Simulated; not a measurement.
# What PBE and HSE06 cost for Mg2SnS3

The system is a crystal of composition Mg2SnS3. A run at the HSE06 level (6 atoms, 6×6×2 k mesh) finished in 15 min, on 1 thread of an Arm Neoverse V2.

Cell: 6 atoms, space group P-3m1, edges of 3.833, 3.833 and 9.602 Å, angles of 90°, 90° and 120°, 20.36 Å³ per atom. Single points, computed with an electronic-structure code. Settings: no spin polarisation. Hardware for each run: 1 thread of an Arm Neoverse V2.
- PBE (plane waves to 420 eV with PAW; 12×12×4 mesh; started from an earlier run; also analysis of states): 14 s; gap 1.10 eV
- r²SCAN (plane waves to 500 eV with PAW; 12×12×4 mesh; also forces and stress): 35 s; gap 1.31 eV, pressure −1.1 GPa, largest force 0.026 eV/Å
- HSE06 (plane waves to 420 eV with PAW; 6×6×2 mesh; also forces, stress, bands on a path, DOS, populations and fields on a grid): 15 min; gap 1.60 eV, pressure −1.4 GPa, largest force 0.042 eV/Å

No ratio to PBE is drawn for r²SCAN or HSE06, since the runs differ in settings.

The HSE06 run was launched with `dft run input.yaml --threads 1 --pin off --max-ram 2560MiB --backend cpu --events-out ev --progress --plain --runs-dir out`.

Times are wall-clock times, each measured once on a shared host, where other jobs can slow it. The program was a development build of December 2026, and later builds may differ in speed. Gaps are read on the k mesh, which can miss the band edges. The results hold for the settings shown, and need not be converged.
